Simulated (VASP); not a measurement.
# How long does r²SCAN take for V?

The system is a crystal of composition V. A relaxation of cell and atoms at the r²SCAN level (2 atoms, 8×8×8 k mesh) finished in 14 min in VASP, with 1 MPI rank on an Intel Xeon Platinum 8375C (Ice Lake).

Starting cell: 2 atoms, space group I4_1/amd, edges of 3.569 Å, angles of 97.4°, 97.4° and 137.8°, 14.24 Å³ per atom. Relaxations of cell and atoms, computed with VASP 6.6.1. Settings: plane waves to 600 eV with PAW (V_sv); no spin polarisation.
- PBE (24×24×24 mesh): 40 min with 1 MPI rank on a virtual AMD Turin; relaxed volume 14.02 Å³/atom, no gap
- r²SCAN (8×8×8 mesh): 14 min with 1 MPI rank on an Intel Xeon Platinum 8375C (Ice Lake); relaxed volume 13.76 Å³/atom, no gap

No cost ratio is given, since the runs differ in hardware and settings. The time of r²SCAN includes a first step with PBE, which took 42 s. A busy host probably lengthened the run of PBE.

Each step of the r²SCAN run was launched with `mpirun -np 1 vasp_std > vasp.out`.

Each time is the wall time of a single run on a shared host, where other jobs can slow it. Results belong to these settings; their convergence is not shown here.
